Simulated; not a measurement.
# Ga48N47Se at 3 levels of theory: results, times and hardware

The system is a supercell of composition Ga48N47Se with a charge of −1 per cell. A run at the HSE06 level (96 atoms, 1×1×1 shifted k mesh) needed 39 s, on one NVIDIA H100 GPU and 4 threads of an AMD EPYC 7R13 (Zen 3), building on an earlier run. Every run below took under a minute.

Cell: 96 atoms, edges of 11.150, 11.150 and 10.487 Å, angles of 90°, 90° and 120°, 11.76 Å³ per atom. Single points with forces, run with an electronic-structure code. Settings: no spin polarisation. Each run used one NVIDIA H100 GPU and 4 threads of an AMD EPYC 7R13 (Zen 3).

| Method | Basis | k mesh | Gap (eV) | Largest force (eV/Å) | Wall time | Notes |
| --- | --- | --- | --- | --- | --- | --- |
| PBE | PAW (an earlier set), 420 eV | 2×2×2 shifted | 0.60 | 0.055 | 13 s | started from an earlier run; also populations and analysis of states |
| r²SCAN | PAW (an earlier set), 500 eV | 1×1×1 shifted | 0.64 | 0.075 | 6.6 s |  |
| HSE06 | PAW (an earlier set), 420 eV | 1×1×1 shifted | 0.83 | 0.099 | 39 s | started from an earlier run; also populations and analysis of states |

No ratio to PBE is drawn for r²SCAN or HSE06, since the runs differ in settings. At one k point in this cell, the results of HSE06 may be off.

Times are wall-clock times, each measured once on a shared host, where other jobs can slow it. Other jobs may have used the GPU too. The program was a development build of December 2026, and later builds may differ in speed. Gaps lie between the cell's highest filled and lowest empty level on the k mesh. The results hold for the settings shown, and need not be converged.
